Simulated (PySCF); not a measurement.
# Timings for C4H14Si4: mPW1PW91 and PBE0

C4H14Si4 (SMILES C#C[SiH](CC)[SiH2][SiH2][SiH3]) has 22 atoms, and is taken here as neutral and with spin multiplicity 1. An NMR calculation at the PBE0/pcSseg-1 level (234 basis functions) finished in 97 s in PySCF, on 1 thread of an Arm Neoverse N1. Every run below took under five minutes.

Neighbour distances include: Si–Si 2.34 to 2.35 Å, Si–C 1.84 to 1.89 Å, C–C 1.22 to 1.53 Å, Si–H 1.49 to 1.50 Å. NMR calculations, computed with PySCF 2.14.0 (with in-house routines). Settings: pcSseg-1 (234 functions); density fitting. Each one ran with 1 thread of an Arm Neoverse N1.
- PBE0 (also field gradients): 97 s; mean C shielding 131.5 ppm, mean H shielding 28.64 ppm, HOMO–LUMO gap 7.16 eV
- mPW1PW91: 95 s; mean C shielding 130.8 ppm, mean H shielding 28.70 ppm, HOMO–LUMO gap 7.18 eV

No ratio is drawn from the two times, since the runs differ in settings.

Times are wall-clock times, each measured once on a shared host, where other jobs can slow it. Results belong to these settings; their convergence is not shown here.
